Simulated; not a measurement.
# Timings for C3H8AlLi: MP2 and CCSD(T)

C3H8AlLi has 13 atoms, and is taken here as neutral and with spin multiplicity 1. A run at the CCSD(T)/def2-SVP level (109 basis functions) needed 7.8 s, on 2 threads of an Arm Neoverse V2. Every run below took under ten seconds.

Neighbour distances include: Al–C 1.94 to 2.06 Å, Li–Al 2.48 Å, C–C 1.56 Å, Li–C 2.08 to 2.14 Å. Single points, computed with an electronic-structure code. Hardware for each run: 2 threads of an Arm Neoverse V2.
- MP2 (def2-TZVPP, 266 functions; 8 frozen orbitals): 5.7 s; energy −368.32245 hartree, correlation energy −0.67179 hartree
- CCSD(T) (def2-SVP, 109 functions; 8 frozen orbitals): 7.8 s; energy −368.02597 hartree, correlation energy −0.59539 hartree

No ratio is drawn from the two times, since the runs differ in settings.

The CCSD(T)/def2-SVP run was launched with `dft run input.yaml --threads 2 --pin off --max-ram 4350MiB --events-out events.jsonl --progress --plain --runs-dir runs`.

Each time is the wall time of a single run on a shared host, where other jobs can slow it. The times of the program are those of a development build of December 2026. Unless noted, its times include a search for a lower state from other starts. Results belong to these settings; their convergence is not shown here.
